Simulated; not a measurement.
# C2H4InNO at 2 levels of theory: results, times and hardware

C2H4InNO has 9 atoms, and is taken here with a charge of +1 and with spin multiplicity 2. A run at the CAM-B3LYP/ANO-RCC-VTZP level (244 basis functions) finished in 2.3 min, on 4 threads of an Arm Neoverse V2. Every run below took under five minutes.

Neighbour distances include: In–O 1.96 Å, In–C 2.12 Å, C–O 1.41 Å, C–N 1.15 Å. Single points, computed with an electronic-structure code. Settings: unrestricted. Each run used 4 threads of an Arm Neoverse V2.

| Method | Basis | Energy (hartree) | Wall time | Notes |
| --- | --- | --- | --- | --- |
| B97 | def2-SVPD (147 functions) | −398.12670 | 19 s | core potential; also forces |
| CAM-B3LYP | ANO-RCC-VTZP (244 functions) | −6089.55064 | 2.3 min |  |

No ratio is drawn from the two times, since the runs differ in settings.

The CAM-B3LYP/ANO-RCC-VTZP run was launched with `dft run in.yaml --threads 4 --pin off --events-out ev --progress --plain --max-ram 10444MiB`.

Times are wall-clock times, each measured once on a shared host, where other jobs can slow it. The program was a development build of December 2026, and later builds may differ in speed. Unless noted, its times include a search for a lower state from other starts. Results belong to these settings; their convergence is not shown here.
